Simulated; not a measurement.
# C2H6F2 at 11 levels of theory: results, times and hardware

C2H6F2 (SMILES CF.CF) has 10 atoms, and is taken here as neutral and with spin multiplicity 1. A run at the CCSD(T)/def2-TZVPPD level (256 basis functions) took 35 s, on 4 threads of an Intel Xeon 6975P-C (Granite Rapids). Every run below took under a minute.

Neighbour distances: C–F 1.38 Å, C–H 1.09 Å. No bond of normal length joins CH3F and CH3F, which come within 2.85 Å. Single points, run with an electronic-structure code. Hardware for each run: 4 threads of an Intel Xeon 6975P-C (Granite Rapids).

| Method | Basis | Energy (hartree) | Correlation energy (hartree) | HOMO–LUMO gap (eV) | Wall time | Notes |
| --- | --- | --- | --- | --- | --- | --- |
| PBE-D4 | def2-TZVPPD (256 functions) | −279.30347 | – | – | 0.85 s |  |
| revPBE-D4 | def2-TZVPPD (256 functions) | −279.52763 | – | – | 0.85 s |  |
| B97M-V | def2-TZVPPD (256 functions) | −279.53166 | – | – | 2.6 s |  |
| r²SCAN-D4 | def2-TZVPPD (256 functions) | −279.46997 | – | – | 1.3 s |  |
| HF | STO-3G (26 functions) | −274.33700 | – | – | 0.10 s |  |
| B3LYP-D4 | def2-TZVPPD (256 functions) | −279.62507 | – | – | 1.1 s |  |
| PBE0-D4 | def2-TZVPPD (256 functions) | −279.31658 | – | 9.77 | 1.1 s |  |
| ωB97M-V | def2-TZVPPD (256 functions) | −279.50092 | – | – | 2.8 s |  |
| B2PLYP | def2-TZVPPD (256 functions) | −279.42538 | – | – | 2.3 s | 4 frozen orbitals |
| MP2 | def2-QZVPPD (456 functions) | −279.15816 | −0.93926 | – | 7.5 s | 4 frozen orbitals |
| CCSD(T) | def2-TZVPPD (256 functions) | −279.13880 | −0.93167 | – | 35 s | 4 frozen orbitals |

On like hardware and at like settings, ωB97M-V/def2-TZVPPD took about 1.1 times as long as B97M-V/def2-TZVPPD, B2PLYP/def2-TZVPPD about 0.90 times and CCSD(T)/def2-TZVPPD about 14 times. A ratio under one can come from fewer iterations or a quieter host. No ratio to B97M-V/def2-TZVPPD is drawn for MP2/def2-QZVPPD, since the runs differ in settings.

The CCSD(T)/def2-TZVPPD run was launched with `dft run in.yaml --threads 4 --pin off --events-out ev --progress --plain --max-ram 9574MiB`.

Times are wall-clock times, each measured once on a shared host, where other jobs can slow it. The program was a development build of December 2026, and later builds may differ in speed. Unless noted, its times include a search for a lower state from other starts. The results hold for the settings shown, and need not be converged.
